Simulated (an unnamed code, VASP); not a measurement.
# Ag2GaSbS at 2 levels of theory: results, times and hardware

The system is a crystal of composition Ag2GaSbS. A run at the r²SCAN level (5 atoms, 12×12×4 k mesh) finished in 55 s in the unnamed code, on 1 thread of an Intel Xeon Platinum 8375C (Ice Lake).

Starting cell: 5 atoms, space group P3m1, edges of 4.197, 4.197 and 6.975 Å, angles of 90°, 90° and 120°, 21.29 Å³ per atom. Relaxation of cell and atoms, computed with VASP 6.6.1. Settings: plane waves to 500 eV with PAW (Ag, Ga_d, S, Sb); a 3×3×2 k mesh; no spin polarisation; PBE with 1 MPI rank on an Intel Xeon. Result: relaxed volume 21.98 Å³/atom, no gap.

Another cell: 5 atoms, space group P3m1, edges of 3.525, 3.525 and 9.778 Å, angles of 90°, 90° and 120°, 21.05 Å³ per atom. Single point with forces and stress, computed with the unnamed code. Settings: plane waves to 500 eV with PAW; a 12×12×4 k mesh; no spin polarisation. r²SCAN took 55 s on 1 thread of an Intel Xeon Platinum 8375C (Ice Lake). Result: no gap, pressure −1.5 GPa, largest force 0.209 eV/Å.

The r²SCAN run was launched with `dft run input.yaml --threads 1 --pin off --max-ram 2560MiB --backend cpu --events-out ev --progress --plain --runs-dir out`.

Each time is the wall time of a single run on a shared host, where other jobs can slow it. The unnamed code was a development build of December 2026, and later builds may differ in speed. The 3×3×2 mesh is coarse, and a denser one would cost more. Results belong to these settings; their convergence is not shown here.
